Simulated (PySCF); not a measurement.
# Si2NH4Br3 at 9 levels of theory: results, times and hardware

Si2NH4Br3 has 10 atoms, and is taken here as neutral and with spin multiplicity 1. A run at the CCSD(T)/def2-SVP level (166 basis functions) finished in 71 s in PySCF, on 8 threads of an AMD EPYC 7R43 (Zen 3).

Neighbour distances: Si–Br 2.20 to 2.21 Å, Si–N 1.69 to 1.74 Å, Si–H 1.48 to 1.49 Å, N–H 1.01 Å. Single points, computed with PySCF 2.14.0. Settings: density fitting. Each one ran with 8 threads of an AMD EPYC 7R43 (Zen 3).

| Method | Basis | Energy (hartree) | Correlation energy (hartree) | HOMO–LUMO gap (eV) | Dipole (D) | Wall time | Notes |
| --- | --- | --- | --- | --- | --- | --- | --- |
| PBE-D4 | def2-TZVPP (315 functions) | −8357.34252 | – | 4.99 | 1.84 | 51 s |  |
| SVWN5 | def2-TZVPP (315 functions) | −8345.46495 | – | 4.88 | 1.92 | 32 s |  |
| r²SCAN-D4 | def2-TZVPP (315 functions) | −8358.74088 | – | 5.63 | 1.92 | 70 s |  |
| B3LYP-D4 | def2-TZVPP (315 functions) | −8359.00693 | – | 6.73 | 1.91 | 27 s |  |
| PBE0-D4 | def2-TZVPP (315 functions) | −8357.67434 | – | 7.23 | 1.92 | 27 s |  |
| ωB97M-V | def2-TZVPP (315 functions) | −8358.37443 | – | 11.38 | 1.93 | 70 s |  |
| B2PLYP | def2-TZVPP (315 functions) | −8357.32233 | – | – | – | 21 s | 53 frozen orbitals |
| MP2 | def2-TZVPP (315 functions) | −8353.08497 | −0.93111 | – | – | 9.9 s | 53 frozen orbitals |
| CCSD(T) | def2-SVP (166 functions) | −8351.71960 | −0.79505 | – | – | 71 s | 53 frozen orbitals |

With matching settings and hardware, ωB97M-V/def2-TZVPP took about 1.4 times as long as PBE-D4/def2-TZVPP, B2PLYP/def2-TZVPP about 0.41 times and MP2/def2-TZVPP about 0.20 times. A ratio under one can come from fewer iterations or a quieter host. No ratio to PBE-D4/def2-TZVPP is drawn for CCSD(T)/def2-SVP, since the runs differ in settings.

The CCSD(T)/def2-SVP run was launched with `python input.py`.

Each time is the wall time of a single run on a shared host, where other jobs can slow it. Results belong to these settings; their convergence is not shown here.
